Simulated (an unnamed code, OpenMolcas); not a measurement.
# C8H18: N12 and B3LYP

C8H18 (SMILES CC(C)C(C)C(C)C) has 26 atoms, and is taken here as neutral and with spin multiplicity 3, which need not be its ground state. A run at the B3LYP-D4/def2-TZVP level (356 basis functions) finished in 97 s in the unnamed code, on 4 threads of an Arm Neoverse V2.

Neighbour distances: C–C 1.53 to 1.55 Å, C–H 1.09 to 1.10 Å. Single point with forces, computed with the unnamed code. Settings: def2-TZVP (356 functions); unrestricted. B3LYP-D4 took 97 s on 4 threads of an Arm Neoverse V2. Result: energy −315.56739 hartree, dipole 1.37 D.

Another geometry was used too. Neighbour distances: C–C 1.52 to 1.55 Å, C–H 1.09 to 1.10 Å. Single point, run with OpenMolcas 26.06. Settings: ANO-RCC-VDZP (202 functions); unrestricted; DKH2; RICD fitting; N12. Result: energy −315.60530 hartree, dipole 0.45 D.

The B3LYP-D4/def2-TZVP run was launched with `dft run input.yaml --threads 4 --pin off --max-ram 11264MiB --backend cpu --events-out ev --progress --plain --runs-dir out`.

Times are wall-clock times, each measured once on a host shared with other jobs, which makes it rough. The times of the unnamed code are those of a development build of December 2026. Unless noted, its times include a search for a lower state from other starts. Results belong to these settings; their convergence is not shown here.
